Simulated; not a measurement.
# The cost of calculations on Al6Si4

Al6Si4 has 10 atoms, and is taken here as neutral and with spin multiplicity 3, which need not be its ground state. A run at the PBE0-D4/def2-TZVP level (370 basis functions) finished in 2.0 min, on 4 threads of an Arm Neoverse V2. Every run below took under five minutes.

Neighbour distances: Si–Si 2.40 to 2.53 Å, Al–Si 2.43 to 2.80 Å, Al–Al 2.61 to 2.95 Å. Single points, computed with an electronic-structure code. Settings: def2-TZVP (370 functions); unrestricted; no search from other starts. Hardware for each run: 4 threads of an Arm Neoverse V2.

| Method | Energy (hartree) | Wall time | Notes |
| --- | --- | --- | --- |
| PBE-D4 | −2611.34244 | 35 s | started from an earlier run |
| r²SCAN-D4 | −2612.41604 | 3.1 min | started from an earlier run |
| PBE0-D4 | −2611.53646 | 2.0 min |  |

No ratio to PBE-D4 is drawn for r²SCAN-D4 or PBE0-D4, because of different settings or a start from an earlier run.

The PBE0-D4 run was launched with `dft run in.yaml --threads 4 --pin off --events-out ev --progress --plain --max-ram 6963MiB`.

Each time is the wall time of a single run on a host shared with other jobs, which makes it rough. The program was a development build of December 2026, and later builds may differ in speed. Results belong to these settings; their convergence is not shown here.
